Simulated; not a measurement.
# What HF and r²SCAN cost for AlSiPH5

AlSiPH5 (SMILES [AlH2-]1[SiH+][PH2+]1) has 8 atoms, and is taken here with a charge of +1 and with spin multiplicity 1. A run at the r²SCAN-D4/def2-SVP level (79 basis functions) finished in 3.6 s, on 1 thread of an Intel Xeon at 2.5 GHz (Skylake/Cascade Lake). Every run below took under ten seconds.

Neighbour distances include: Si–P 2.35 Å, Al–P 2.52 Å, Al–Si 2.55 Å, P–H 1.38 to 1.39 Å. Single points, run with an electronic-structure code. Each run used 1 thread of an Intel Xeon at 2.5 GHz (Skylake/Cascade Lake).

| Method | Basis | Energy (hartree) | HOMO–LUMO gap (eV) | Wall time | Notes |
| --- | --- | --- | --- | --- | --- |
| r²SCAN-D4 | def2-SVP (79 functions) | −875.57202 | 2.09 | 3.6 s | no search from other starts |
| HF | STO-3G (32 functions) | −864.22370 | – | 0.47 s |  |

No ratio is drawn from the two times, since the runs differ in settings.

The r²SCAN-D4/def2-SVP run was launched with `dft run input.yaml --threads 1 --pin off --max-ram 2610MiB --events-out events.jsonl --progress --plain --runs-dir runs`.

Times are wall-clock times, each measured once on a host shared with other jobs, which makes it rough. The times of the program are those of a development build of December 2026. Unless noted, its times include a search for a lower state from other starts. The results hold for the settings shown, and need not be converged.
